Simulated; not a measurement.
# TiGa2O3: results and run times by method

The system is a crystal of composition TiGa2O3. A run at the r²SCAN level (6 atoms, 12×12×4 k mesh) took 83 s, on 1 thread of an AMD EPYC 7571. Every run below took under five minutes.

Cell: 6 atoms, space group P-6m2, edges of 3.300, 3.300 and 8.569 Å, angles of 90°, 90° and 120°, 13.47 Å³ per atom. Single points with forces and stress, run with an electronic-structure code. Settings: a 12×12×4 k mesh; no spin polarisation. Hardware for each run: 1 thread of an AMD EPYC 7571.

| Method | Basis | Gap (eV) | Pressure (GPa) | Largest force (eV/Å) | Wall time | Notes |
| --- | --- | --- | --- | --- | --- | --- |
| PBE | PAW, 420 eV | none | 0.0 | 0.000 | 3.7 min | also bands on a path, DOS, Bader charges, populations and fields on a grid |
| r²SCAN | PAW, 500 eV | none | −4.6 | 0.145 | 83 s |  |

No cost ratio is given, since the runs differ in settings.

The r²SCAN run was launched with `dft run input.yaml --threads 1 --pin off --max-ram 2560MiB --backend cpu --events-out ev --progress --plain --runs-dir out`.

Times are wall-clock times, each measured once on a shared host, where other jobs can slow it. The times of the program are those of a development build of December 2026. Results belong to these settings; their convergence is not shown here.
